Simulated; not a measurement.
# Timings for CH2AlNSe: B97M-V and PBE0

CH2AlNSe has 6 atoms, and is taken here with a charge of +1 and with spin multiplicity 2. A run at the PBE0/def2-SVPD level (121 basis functions) needed 19 s, on 2 threads of an Arm Neoverse V2. Every run below took under a minute.

Neighbour distances include: Al–Se 2.17 Å, Al–C 2.06 Å, C–N 1.16 Å, Al–H 1.57 Å. Single point with forces, computed with an electronic-structure code. Settings: def2-SVPD (121 functions); restricted open-shell. PBE0 took 19 s on 2 threads of an Arm Neoverse V2. Result: energy −2736.80703 hartree.

Another geometry was used too. Neighbour distances include: Al–Se 2.43 Å, Al–C 2.30 Å, C–N 1.30 Å, Al–H 1.76 Å. The geometry need not be a minimum. Single point with forces, run with an electronic-structure code. Settings: def2-mTZVP (102 functions); restricted open-shell. B97M-V took 18 s on 2 threads of an Arm Neoverse V2. Result: energy −2737.21070 hartree.

The PBE0/def2-SVPD run was launched with `dft run in.yaml --threads 2 --pin off --events-out ev --progress --plain --max-ram 4352MiB`.

Times are wall-clock times, each measured once on a host shared with other jobs, which makes it rough. The times of the program are those of a development build of December 2026. Unless noted, its times include a search for a lower state from other starts. Results belong to these settings; their convergence is not shown here.
